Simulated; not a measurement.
# The cost of calculations on Ca4Te4

Ca4Te4 has 8 atoms, and is taken here as neutral and with spin multiplicity 1. A run at the MP2/def2-SVP level (200 basis functions) finished in 9.5 s, on 4 threads of an Arm Neoverse V1, building on an earlier run. Every run below took under a minute.

Neighbour distances: Ca–Te 2.87 Å. Single points, computed with an electronic-structure code. Settings: no search from other starts; core potential; started from an earlier run. Hardware for each run: 4 threads of an Arm Neoverse V1.

| Method | Basis | Energy (hartree) | Correlation energy (hartree) | HOMO–LUMO gap (eV) | Dipole (D) | Wall time | Notes |
| --- | --- | --- | --- | --- | --- | --- | --- |
| PBE-D4 | def2-TZVP (344 functions) | −3781.98926 | – | 1.95 | 0.01 | 13 s | also forces |
| r²SCAN-D4 | def2-TZVP (344 functions) | −3783.18877 | – | 2.41 | – | 23 s |  |
| PBE0-D4 | def2-TZVP (344 functions) | −3782.25529 | – | 3.45 | – | 27 s |  |
| MP2 | def2-SVP (200 functions) | −3776.10197 | −0.92806 | – | – | 9.5 s | 36 frozen orbitals |

No ratio to PBE-D4/def2-TZVP is drawn for r²SCAN-D4/def2-TZVP, PBE0-D4/def2-TZVP or MP2/def2-SVP, since the runs differ in settings.

The MP2/def2-SVP run was launched with `dft run in.yaml --threads 4 --pin off --events-out ev --progress --plain --max-ram 4787MiB`.

Times are wall-clock times, each measured once on a host shared with other jobs, which makes it rough. The program was a development build of December 2026, and later builds may differ in speed. Results belong to these settings; their convergence is not shown here.
